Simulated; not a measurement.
The cost of calculations on CH6AlNOSi

CH6AlNOSi (SMILES N[Si]1([AlH2])CO1) has 11 atoms, and is taken here as neutral and with spin multiplicity 1. A run at the CCSD(T)/def2-TZVPP level (261 basis functions) needed 2.8 min, on 4 threads of an Arm Neoverse V1. Every run below took under five minutes.

Neighbour distances include: Al–Si 2.44 Å, Si–O 1.68 Å, Si–N 1.70 Å, Si–C 1.81 Å. Single points, run with an electronic-structure code. Each run used 4 threads of an Arm Neoverse V1.

Method     Basis                       Energy (hartree)  Correlation energy (hartree)  HOMO–LUMO gap (eV)  Dipole (D)  Wall time  Notes
PBE-D4     def2-TZVPP (261 functions)  −703.22698        –                             2.66                2.23        2.9 s      also forces
r²SCAN-D4  def2-TZVPP (261 functions)  −703.56222        –                             3.10                2.29        6.0 s      also forces
B3LYP-D4   def2-TZVPP (261 functions)  −703.76669        –                             4.21                2.39        6.0 s      also forces
PBE0-D4    def2-TZVPP (261 functions)  −703.28246        –                             4.62                –           3.8 s
ωB97X-V    def2-TZVPP (261 functions)  −703.56500        –                             8.83                –           9.5 s
B2PLYP     def2-TZVPP (261 functions)  −703.33851        –                             –                   –           7.0 s      13 frozen orbitals
MP2        def2-QZVPP (491 functions)  −702.50871        −0.87070                      –                   –           28 s       13 frozen orbitals
CCSD(T)    def2-TZVPP (261 functions)  −702.49840        −0.88513                      –                   –           2.8 min    13 frozen orbitals

At the same numerical settings on the same kind of machine, r²SCAN-D4/def2-TZVPP took about 2.1 times as long as PBE-D4/def2-TZVPP, and B3LYP-D4/def2-TZVPP about 2.1 times. No ratio to PBE-D4/def2-TZVPP is drawn for the other higher levels, since the runs differ in settings.

The CCSD(T)/def2-TZVPP run was launched with:
    dft run in.yaml --threads 4 --pin off --events-out ev --progress --plain --max-ram 10444MiB

Times are wall-clock times, each measured once on a host shared with other jobs, which makes it rough. The times of the program are those of a development build of December 2026. Unless noted, its times include a search for a lower state from other starts. The results hold for the settings shown, and need not be converged.
